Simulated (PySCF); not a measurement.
# Timings for C4H5N2O: ωB97X-D and PBE0

C4H5N2O (SMILES O=C[n+]1cc[nH]c1) has 12 atoms, and is taken here with a charge of +1 and with spin multiplicity 1. An NMR calculation at the PBE0/pcSseg-1 level (144 basis functions) needed 13 s in PySCF, on 1 thread of an Arm Neoverse V1. Every run below took under a minute.

Neighbour distances include: C–O 1.21 Å, C–N 1.33 to 1.50 Å, C–C 1.42 Å, N–H 1.08 Å. TDDFT calculation with polarisability, computed with PySCF 2.14.0 (with in-house routines). Settings: def2-SVPD (183 functions); density fitting. ωB97X-D (5 singlets and 2 triplets) took 21 s on 1 thread of an Arm Neoverse V1. Result: lowest singlet excitation 4.57 eV, HOMO–LUMO gap 9.20 eV.

The geometry is the same as above. NMR calculation with field gradients, computed with PySCF 2.14.0 (with in-house routines). Settings: pcSseg-1 (144 functions); density fitting. PBE0 took 13 s on 1 thread of an Arm Neoverse V1. Result: mean C shielding 35.3 ppm, mean H shielding 21.14 ppm, HOMO–LUMO gap 5.63 eV.

Times are wall-clock times, each measured once on a host shared with other jobs, which makes it rough. The results hold for the settings shown, and need not be converged.
